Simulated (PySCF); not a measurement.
# Timings for C3H9NOSi2: HCTH407, PBE0 and more

C3H9NOSi2 (SMILES O=CN1[SiH2]CC[SiH2]1) has 16 atoms, and is taken here as neutral and with spin multiplicity 1. An NMR calculation at the PBE0/def2-SVP level (151 basis functions) finished in 24 s in PySCF, on 1 thread of an Arm Neoverse V2. Every run below took under a minute.

Neighbour distances include: Si–N 1.75 to 1.77 Å, Si–C 1.90 to 1.91 Å, C–O 1.21 Å, C–N 1.33 Å. NMR calculations, computed with PySCF 2.14.0 (with in-house routines). Settings: density fitting. Each one ran with 1 thread of an Arm Neoverse V2.

| Method | Basis | Mean C shielding (ppm) | Mean H shielding (ppm) | HOMO–LUMO gap (eV) | Wall time | Notes |
| --- | --- | --- | --- | --- | --- | --- |
| HCTH407 | pcSseg-1 (178 functions) | 123.5 | 27.95 | 5.13 | 32 s |  |
| CAM-B3LYP | pcSseg-1 (178 functions) | 122.2 | 28.19 | 10.32 | 33 s |  |
| PBE0 | def2-SVP (151 functions) | 139.0 | 28.21 | 7.76 | 24 s | also fields on a grid |

At the same numerical settings on the same kind of machine, CAM-B3LYP/pcSseg-1 took about as long as HCTH407/pcSseg-1. No ratio to HCTH407/pcSseg-1 is drawn for PBE0/def2-SVP, since the runs differ in settings.

Times are wall-clock times, each measured once on a host shared with other jobs, which makes it rough. The results hold for the settings shown, and need not be converged.
